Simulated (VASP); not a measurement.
# The cost of calculations on Si12N16O

The system is a supercell of composition Si12N16O. A run at the r²SCANh level (29 atoms, 1×1×1 k mesh) took 4.1 min in VASP, with 1 MPI rank on an Intel Xeon. Every run below took under five minutes.

Cell: 29 atoms, edges of 7.663, 7.663 and 5.852 Å, angles of 90°, 90° and 120°, 10.26 Å³ per atom. Single points with forces and stress, run with VASP 6.6.1. Settings: a 1×1×1 k mesh; no spin polarisation.

| Method | Basis | Pressure (GPa) | Largest force (eV/Å) | Wall time | Hardware | Notes |
| --- | --- | --- | --- | --- | --- | --- |
| PBE | PAW (N, O, Si), 520 eV | 2.7 | 0.208 | 58 s | 1 MPI rank, Intel Xeon 6975P-C (Granite Rapids) |  |
| r²SCANh | PAW (N, O, Si), 580 eV | −4.8 | 0.286 | 4.1 min | 1 MPI rank, Intel Xeon | PRECFOCK = Fast; also fields on a grid |

No ratio is drawn from the two times, since the runs differ in hardware and settings. The time of r²SCANh includes a first step with PBE, which took 39 s.

Each step of the r²SCANh run was launched with `mpirun -np 1 vasp_gam > vasp.out`.

Times are wall-clock times, each measured once on a shared host, where other jobs can slow it. The 1×1×1 mesh is coarse, and a denser one would cost more. Results belong to these settings; their convergence is not shown here.
